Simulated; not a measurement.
# What CAM-B3LYP and CCSD(T) cost for CH4F3NOW

CH4F3NOW has 11 atoms, and is taken here as neutral and with spin multiplicity 3, which need not be its ground state. A run at the CCSD(T)/def2-SVP level (136 basis functions) finished in 9.2 min, on 2 threads of an Arm Neoverse V2. Every run below took under ten minutes.

Neighbour distances include: W–F 1.86 to 1.92 Å, W–O 1.88 Å, W–N 1.89 Å, C–N 1.39 Å. Single points, computed with an electronic-structure code. Settings: unrestricted; core potential. Each one ran with 2 threads of an Arm Neoverse V2.

| Method | Basis | Energy (hartree) | Correlation energy (hartree) | Wall time | Notes |
| --- | --- | --- | --- | --- | --- |
| MP2 | def2-TZVPP (298 functions) | −536.35523 | −1.79310 | 80 s | 6 frozen orbitals |
| CCSD(T) | def2-SVP (136 functions) | −535.34861 | −1.40517 | 9.2 min | 6 frozen orbitals |

No cost ratio is given, since the runs differ in settings.

Another geometry was used too. Neighbour distances include: W–F 1.88 Å, W–O 1.88 Å, W–N 1.71 Å, C–N 1.42 Å. Single point with forces, computed with an electronic-structure code. Settings: def2-SVPD (199 functions); unrestricted; scalar-relativistic; core potential. CAM-B3LYP-D3(BJ) took 12 s on 4 threads of an AMD EPYC 9R45 (Zen 5). Result: energy −537.00576 hartree, dipole 7.49 D.

The CCSD(T)/def2-SVP run was launched with `dft run input.yaml --threads 2 --pin off --max-ram 6090MiB --events-out events.jsonl --progress --plain --runs-dir runs`.

Each time is the wall time of a single run on a shared host, where other jobs can slow it. The times of the program are those of a development build of December 2026. Unless noted, its times include a search for a lower state from other starts. Results belong to these settings; their convergence is not shown here.
